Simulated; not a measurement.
# Timings for C6H6BN: r²SCAN, CCSD(T) and more

C6H6BN (SMILES CC1=CC=CB1C#N) has 14 atoms, and is taken here as neutral and with spin multiplicity 1. A run at the CCSD(T)/def2-SVP level (142 basis functions) took 80 s, on 2 threads of an Intel Xeon at 2.5 GHz (Skylake/Cascade Lake).

Neighbour distances: C–N 1.16 Å, C–C 1.35 to 1.51 Å, B–C 1.54 to 1.59 Å, C–H 1.09 to 1.10 Å. Single points, run with an electronic-structure code. Each one ran with 2 threads of an Intel Xeon at 2.5 GHz (Skylake/Cascade Lake).

| Method | Basis | Energy (hartree) | Correlation energy (hartree) | Wall time | Notes |
| --- | --- | --- | --- | --- | --- |
| MP2 | def2-TZVPP (332 functions) | −311.12485 | −1.21440 | 41 s | 8 frozen orbitals |
| CCSD(T) | def2-SVP (142 functions) | −310.66964 | −1.10280 | 80 s | 8 frozen orbitals |

No cost ratio is given, since the runs differ in settings.

Another geometry was used too. Neighbour distances: C–N 1.15 Å, C–C 1.34 to 1.49 Å, B–C 1.51 to 1.59 Å, C–H 1.08 to 1.09 Å. Single point, run with an electronic-structure code. Settings: def2-SVP (142 functions); no search from other starts. r²SCAN-D4 took 11 s on 2 threads of an Intel Xeon at 2.5 GHz (Skylake/Cascade Lake). Result: energy −311.37315 hartree, HOMO–LUMO gap 1.48 eV.

The CCSD(T)/def2-SVP run was launched with `dft run input.yaml --threads 2 --pin off --max-ram 5220MiB --events-out events.jsonl --progress --plain --runs-dir runs`.

Times are wall-clock times, each measured once on a host shared with other jobs, which makes it rough. The times of the program are those of a development build of December 2026. Unless noted, its times include a search for a lower state from other starts. The results hold for the settings shown, and need not be converged.
